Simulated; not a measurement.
# How long does CCSD(T) take for C5H6BrCl?

C5H6BrCl (SMILES C=CC(Br)=C(C)Cl) has 13 atoms, and is taken here as neutral and with spin multiplicity 1. A run at the CCSD(T)/def2-SVP level (150 basis functions) needed 13 s, on 4 threads of an Intel Xeon 6975P-C (Granite Rapids). Every run below took under a minute.

Neighbour distances: C–Br 1.90 Å, C–Cl 1.74 Å, C–C 1.34 to 1.50 Å, C–H 1.09 to 1.10 Å. Single points, computed with an electronic-structure code. Hardware for each run: 4 threads of an Intel Xeon 6975P-C (Granite Rapids).
- MP2 (def2-TZVPP, 329 functions; 19 frozen orbitals): 7.5 s; energy −3226.06985 hartree, correlation energy −1.28887 hartree
- CCSD(T) (def2-SVP, 150 functions; 19 frozen orbitals): 13 s; energy −3225.22961 hartree, correlation energy −1.13587 hartree

No ratio is drawn from the two times, since the runs differ in settings.

Another geometry was used too. Neighbour distances: C–Br 1.91 Å, C–Cl 1.73 Å, C–C 1.33 to 1.49 Å, C–H 1.08 to 1.09 Å. Single point, computed with an electronic-structure code. Settings: def2-SVP (150 functions); no search from other starts. r²SCAN-D4 took 1.3 s on 4 threads of an Intel Xeon 6975P-C (Granite Rapids). Result: energy −3227.70744 hartree.

The CCSD(T)/def2-SVP run was launched with `dft run input.yaml --threads 4 --pin off --max-ram 7830MiB --events-out events.jsonl --progress --plain --runs-dir runs`.

Times are wall-clock times, each measured once on a shared host, where other jobs can slow it. The program was a development build of December 2026, and later builds may differ in speed. Unless noted, its times include a search for a lower state from other starts. Results belong to these settings; their convergence is not shown here.
